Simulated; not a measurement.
# What HF and r²SCAN cost for C5H6N4

C5H6N4 (SMILES CN=Cc1cnncn1) has 15 atoms, and is taken here as neutral and with spin multiplicity 1. A run at the r²SCAN-D4/def2-SVP level (156 basis functions) needed 1.8 s, on 4 threads of an Arm Neoverse V2. Every run below took under ten seconds.

Neighbour distances: N–N 1.31 Å, C–N 1.26 to 1.42 Å, C–C 1.41 to 1.46 Å, C–H 1.08 to 1.10 Å. Single points, computed with an electronic-structure code. Hardware for each run: 4 threads of an Arm Neoverse V2.
- r²SCAN-D4 (def2-SVP, 156 functions; no search from other starts): 1.8 s; energy −412.53953 hartree
- HF (STO-3G, 51 functions): 0.20 s; energy −405.37532 hartree

No cost ratio is given, since the runs differ in settings.

The r²SCAN-D4/def2-SVP run was launched with `dft run input.yaml --threads 4 --pin off --max-ram 7830MiB --events-out events.jsonl --progress --plain --runs-dir runs`.

Each time is the wall time of a single run on a host shared with other jobs, which makes it rough. The program was a development build of December 2026, and later builds may differ in speed. Unless noted, its times include a search for a lower state from other starts. The results hold for the settings shown, and need not be converged.
